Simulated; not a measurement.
# What PBE0 and CCSD(T) cost for CH2CaO

CH2CaO (SMILES [CH2]1[O][Ca]1) has 5 atoms, and is taken here as neutral and with spin multiplicity 3, which need not be its ground state. A run at the CCSD(T)/def2-TZVPP level (126 basis functions) finished in 22 s, on 2 threads of an Arm Neoverse V1. Every run below took under a minute.

Neighbour distances: Ca–O 2.09 Å, Ca–C 2.71 Å, C–O 1.32 Å, C–H 1.09 Å. Single points, run with an electronic-structure code. Settings: unrestricted. Each one ran with 2 threads of an Arm Neoverse V1.
- PBE0 (def2-TZVPD, 131 functions; also forces): 3.9 s; energy −791.82701 hartree, dipole 1.55 D
- CCSD(T) (def2-TZVPP, 126 functions; 7 frozen orbitals): 22 s; energy −791.31771 hartree, correlation energy −0.63182 hartree

No ratio is drawn from the two times, since the runs differ in settings.

The CCSD(T)/def2-TZVPP run was launched with `dft run input.yaml --threads 2 --pin off --max-ram 4350MiB --events-out events.jsonl --progress --plain --runs-dir runs`.

Times are wall-clock times, each measured once on a host shared with other jobs, which makes it rough. The program was a development build of December 2026, and later builds may differ in speed. Unless noted, its times include a search for a lower state from other starts. Results belong to these settings; their convergence is not shown here.
